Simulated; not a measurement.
# WCu2Se4: results and run times by method

The system is a crystal of composition WCu2Se4. A relaxation of cell and atoms at the r²SCAN+rVV10 level (7 atoms, 8×8×4 k mesh) needed 3.6 min, on 4 threads of an Intel Xeon 6975P-C (Granite Rapids).

Starting cell: 7 atoms, space group Cm, edges of 6.613, 6.613 and 7.040 Å, angles of 121.2°, 121.2° and 30.6°, 18.91 Å³ per atom. Relaxation of cell and atoms, computed with an electronic-structure code. Settings: plane waves to 500 eV with PAW; an 8×8×4 k mesh; no spin polarisation. r²SCAN+rVV10 took 3.6 min on 4 threads of an Intel Xeon 6975P-C (Granite Rapids). Result: relaxed volume 19.69 Å³/atom, no gap.

Starting cell: 7 atoms, space group Cm, edges of 7.507, 7.507 and 6.814 Å, angles of 116.9°, 116.9° and 30.7°, 24.76 Å³ per atom. Relaxation of cell and atoms, run with an electronic-structure code. Settings: plane waves to 420 eV with PAW; a 6×6×4 k mesh; no spin polarisation. PBEsol took 1.8 min on 4 threads of an Intel Xeon 6975P-C (Granite Rapids). Result: relaxed volume 18.91 Å³/atom, no gap.

The r²SCAN+rVV10 run was launched with `dft run input.yaml --threads 4 --pin off --max-ram 4608MiB --backend cpu --events-out ev --progress --plain --runs-dir out`.

Each time is the wall time of a single run on a host shared with other jobs, which makes it rough. The program was a development build of December 2026, and later builds may differ in speed. Results belong to these settings; their convergence is not shown here.
